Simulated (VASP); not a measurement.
# The cost of calculations on Sn22SiO48

The system is a supercell of composition Sn22SiO48 with a charge of −4 per cell. A run at the r²SCAN level (71 atoms, 1×1×1 k mesh) finished in 5.6 min in VASP, on one NVIDIA H100 GPU and 1 MPI rank on an AMD EPYC 7R13 (Zen 3). Every run below took under ten minutes.

Cell: 71 atoms, edges of 9.655, 9.655 and 9.714 Å, angles of 90°, 12.75 Å³ per atom. Single points with forces and stress, computed with VASP 6.6.1. Settings: a 1×1×1 k mesh; no spin polarisation.

| Method | Basis | Largest force (eV/Å) | Wall time | Hardware | Notes |
| --- | --- | --- | --- | --- | --- |
| PBE | PAW (O, Si, Sn_d), 520 eV | 0.084 | 6.4 min | 1 MPI rank, AMD EPYC (Zen 5) | also fields on a grid |
| r²SCAN | PAW (O, Si, Sn_d), 580 eV | 0.400 | 5.6 min | 1 × NVIDIA H100 + 1 MPI rank, AMD EPYC 7R13 (Zen 3) |  |

No cost ratio is given, since the runs differ in hardware and settings. The time of r²SCAN includes a first step with PBE, which took 83 s. A busy host probably lengthened the run of r²SCAN.

Each step of the r²SCAN run was launched with `mpirun -np 1 vasp_gam > vasp.out`.

Times are wall-clock times, each measured once on a shared host, where other jobs can slow it. Other jobs may have used the GPU too. Results belong to these settings; their convergence is not shown here.
